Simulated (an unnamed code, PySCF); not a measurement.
# The cost of calculations on C3H6FNO

C3H6FNO (SMILES N=C(CO)CF) has 12 atoms, and is taken here as neutral and with spin multiplicity 1. A run at the CCSD(T)/def2-SVP level (114 basis functions) needed 20 s in the unnamed code, on 2 threads of an Arm Neoverse V2.

Neighbour distances include: C–F 1.38 Å, C–O 1.39 Å, C–N 1.27 Å, C–C 1.51 to 1.52 Å. Single points, run with the unnamed code. Hardware for each run: 2 threads of an Arm Neoverse V2.

| Method | Basis | Energy (hartree) | Correlation energy (hartree) | Wall time | Notes |
| --- | --- | --- | --- | --- | --- |
| MP2 | def2-TZVPP (270 functions) | −347.15208 | −1.18794 | 7.8 s | 6 frozen orbitals |
| CCSD(T) | def2-SVP (114 functions) | −346.56296 | −1.01343 | 20 s | 6 frozen orbitals |

No ratio is drawn from the two times, since the runs differ in settings.

Another geometry was used too. Neighbour distances include: C–F 1.37 Å, C–O 1.41 Å, C–N 1.26 Å, C–C 1.50 to 1.52 Å. NMR calculation, computed with PySCF 2.14.0 (with in-house routines). Settings: cc-pVDZ (114 functions); density fitting; B3LYP. Result: mean C shielding 86.4 ppm, mean H shielding 26.78 ppm, HOMO–LUMO gap 6.93 eV.

Another geometry was used too. Neighbour distances include: C–F 1.37 Å, C–O 1.39 Å, C–N 1.26 Å, C–C 1.50 to 1.51 Å. Single point, run with the unnamed code. Settings: def2-SVP (114 functions); no search from other starts. r²SCAN-D4 took 2.0 s on 2 threads of an Intel Xeon Platinum 8259CL (Cascade Lake). Result: energy −347.26966 hartree.

The CCSD(T)/def2-SVP run was launched with `dft run input.yaml --threads 2 --pin off --max-ram 5220MiB --events-out events.jsonl --progress --plain --runs-dir runs`.

Each time is the wall time of a single run on a shared host, where other jobs can slow it. The unnamed code was a development build of December 2026, and later builds may differ in speed. Unless noted, its times include a search for a lower state from other starts. Results belong to these settings; their convergence is not shown here.
